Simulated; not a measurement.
How long does CCSD(T) take for C5H8AlN?

C5H8AlN (SMILES [AlH3-][n+]1ccccc1) has 15 atoms, and is taken here as neutral and with spin multiplicity 1. A run at the CCSD(T)/def2-TZVPP level (340 basis functions) finished in 8.3 min, on 8 threads of an Arm Neoverse V1. Every run below took under ten minutes.

Neighbour distances include: Al–N 2.03 Å, C–N 1.33 Å, C–C 1.38 to 1.39 Å, Al–H 1.60 to 1.61 Å. Single points, run with an electronic-structure code. Settings: def2-TZVPP (340 functions).

Method      Energy (hartree)  Correlation energy (hartree)  HOMO–LUMO gap (eV)  Dipole (D)  Wall time  Hardware                    Notes
LDA         −489.30897        –                             2.67                –           1.9 s      8 threads, Arm Neoverse V1
revPBE-D4   −492.54326        –                             2.88                –           2.9 s      8 threads, Arm Neoverse V1
B97M-V      −492.58271        –                             3.38                –           12 s       8 threads, Arm Neoverse V1
r²SCAN-D4   −492.45457        –                             3.24                7.28        6.0 s      8 threads, Arm Neoverse V1  also forces
HSE06-D4    −492.19751        –                             4.16                –           4.1 s      8 threads, Arm Neoverse V1
PBE0-D4     −492.21882        –                             4.94                –           3.9 s      8 threads, Arm Neoverse V1
r²SCANh-D4  −492.44068        –                             4.02                –           6.5 s      8 threads, Arm Neoverse V1
PBE-QIDH    −492.07816        –                             –                   –           9.0 s      8 threads, Arm Neoverse V1  11 frozen orbitals
MP2         −491.55174        −1.08192                      –                   –           8.0 s      4 threads, Arm Neoverse V2  11 frozen orbitals
RPA@PBE     −492.17318        −1.77382                      –                   –           8.5 s      8 threads, Arm Neoverse V1  11 frozen orbitals
CCSD(T)     −491.64843        −1.17861                      –                   –           8.3 min    8 threads, Arm Neoverse V1  11 frozen orbitals

With matching settings and hardware, PBE-QIDH took about 4.7 times as long as LDA, RPA@PBE about 4.5 times and CCSD(T) about 260 times. No ratio to LDA is drawn for r²SCAN-D4 or MP2, since the runs differ in hardware or settings. MP2 gives 92 % of the correlation energy of CCSD(T).

The CCSD(T) run was launched with:
    dft run in.yaml --threads 8 --pin off --events-out ev --progress --plain --max-ram 18278MiB

Times are wall-clock times, each measured once on a host shared with other jobs, which makes it rough. The program was a development build of December 2026, and later builds may differ in speed. Unless noted, its times include a search for a lower state from other starts. Results belong to these settings; their convergence is not shown here.
